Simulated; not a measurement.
B8P8H22: results and run times by method

B8P8H22 has 38 atoms, and is taken here as neutral and with spin multiplicity 3, which need not be its ground state. A run at the PBE0-D4/def2-TZVP level (676 basis functions) took 19 s, on one NVIDIA H100 GPU and 2 threads of an AMD EPYC 7R13 (Zen 3).

Neighbour distances: B–P 1.95 to 1.99 Å, P–H 1.43 Å, B–H 1.22 to 1.23 Å. Single points, run with an electronic-structure code. Settings: def2-TZVP (676 functions); unrestricted; no search from other starts; density fitting. Hardware for each run: one NVIDIA H100 GPU and 2 threads of an AMD EPYC 7R13 (Zen 3).

Method   Energy (hartree)  Wall time  Notes
PBE-D4   −2941.57282       15 s       started from an earlier run
PBE0-D4  −2941.86261       19 s

No cost ratio is given, since the runs differ in settings. A busy host probably lengthened the run of PBE0-D4.

The PBE0-D4 run was launched with:
    dft run in.yaml --threads 2 --pin off --events-out ev --progress --plain --max-ram 32768MiB --backend cuda --devices 0, --max-vram 18GiB

Each time is the wall time of a single run on a shared host, where other jobs can slow it. Other jobs may have used the GPU too. The program was a development build of December 2026, and later builds may differ in speed. The results hold for the settings shown, and need not be converged.
